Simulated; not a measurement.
# Timings for Al4Te5: PBE, PBE0 and more

Al4Te5 has 9 atoms, and is taken here as neutral and with spin multiplicity 3, which need not be its ground state. A run at the PBE0-D4/def2-SVP level (202 basis functions) took 35 s, on 4 threads of an Arm Neoverse V2. Every run below took under a minute.

Neighbour distances: Al–Te 2.50 to 2.74 Å, Al–Al 2.59 to 2.80 Å. Single points, computed with an electronic-structure code. Settings: def2-SVP (202 functions); unrestricted; no search from other starts; core potential. Hardware for each run: 4 threads of an Arm Neoverse V2.
- PBE-D4 (started from an earlier run): 12 s; energy −2309.32151 hartree
- r²SCAN-D4 (started from an earlier run): 41 s; energy −2310.29781 hartree
- PBE0-D4: 35 s; energy −2309.49298 hartree

No ratio to PBE-D4 is drawn for r²SCAN-D4 or PBE0-D4, because of different settings or a start from an earlier run.

The PBE0-D4 run was launched with `dft run in.yaml --threads 4 --pin off --events-out ev --progress --plain --max-ram 6963MiB`.

Each time is the wall time of a single run on a host shared with other jobs, which makes it rough. The program was a development build of December 2026, and later builds may differ in speed. Results belong to these settings; their convergence is not shown here.
